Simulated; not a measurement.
# B32N31: results and run times by method

The system is a supercell of composition B32N31 with a charge of +3 per cell. A run at the HSE06 level (63 atoms, 1×1×1 shifted k mesh) finished in 36 s, on one NVIDIA H100 GPU and 2 threads of an AMD EPYC 7R13 (Zen 3).

Cell: 63 atoms, edges of 7.212 Å, angles of 90°, 5.95 Å³ per atom. Single points with forces, populations and analysis of states, computed with an electronic-structure code. Settings: a 1×1×1 shifted k mesh; no spin polarisation; symmetry off. Hardware for each run: one NVIDIA H100 GPU and 2 threads of an AMD EPYC 7R13 (Zen 3).

| Method | Basis | Gap (eV) | Largest force (eV/Å) | Wall time |
| --- | --- | --- | --- | --- |
| LDA | PAW, 420 eV | 2.24 | 0.088 | 8.8 s |
| PBE | PAW, 420 eV | 2.39 | 0.068 | 6.7 s |
| r²SCAN | PAW, 500 eV | 2.77 | 0.166 | 7.7 s |
| HSE06 | PAW, 420 eV | 3.67 | 0.212 | 36 s |

No ratio to PBE is drawn for r²SCAN or HSE06, because of different settings or a GPU on a shared host. From PBE to HSE06 the gap goes from 2.39 to 3.67 eV.

The HSE06 run was launched with `dft run in.yaml --threads 2 --pin off --max-ram 30400MiB --runs-dir r --events-out ev --progress --plain --backend cuda --devices 0, --max-vram 18GiB`.

Times are wall-clock times, each measured once on a shared host, where other jobs can slow it. Other jobs may have used the GPU too. The program was a development build of December 2026, and later builds may differ in speed. Gaps lie between the cell's highest filled and lowest empty level on the k mesh. The 1×1×1 mesh is coarse, and a denser one would cost more. The results hold for the settings shown, and need not be converged.
